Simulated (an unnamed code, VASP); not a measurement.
The cost of calculations on RhAl

The system is a crystal of composition RhAl. A relaxation of cell and atoms at the r²SCAN level (2 atoms, 12×12×10 k mesh) finished in 84 s in the unnamed code, on 2 threads of an Intel Xeon Platinum 8488C (Sapphire Rapids), building on an earlier run.

Starting cell: 2 atoms, space group P-6m2, edges of 3.033, 3.033 and 2.958 Å, angles of 90°, 90° and 120°, 11.78 Å³ per atom. Relaxation of cell and atoms, computed with the unnamed code. Further output: DOS, Bader charges, populations and fields on a grid. Settings: plane waves to 500 eV with PAW; a 12×12×10 k mesh; no spin polarisation; started from an earlier run. r²SCAN took 84 s on 2 threads of an Intel Xeon Platinum 8488C (Sapphire Rapids). Result: relaxed volume 13.99 Å³/atom, no gap.

Starting cell: 2 atoms, space group P-6m2, edges of 2.905, 2.905 and 3.893 Å, angles of 90°, 90° and 120°, 14.22 Å³ per atom. Relaxation of cell and atoms, computed with VASP 6.6.1. Settings: plane waves to 500 eV with PAW (Al, Rh_pv); a 24×24×14 k mesh; no spin polarisation; PBE. Result: relaxed volume 14.32 Å³/atom, no gap.

The r²SCAN run was launched with:
    dft run input.yaml --threads 2 --pin off --max-ram 2560MiB --backend cpu --events-out ev --progress --plain --runs-dir out

Each time is the wall time of a single run on a host shared with other jobs, which makes it rough. The times of the unnamed code are those of a development build of December 2026. Results belong to these settings; their convergence is not shown here.
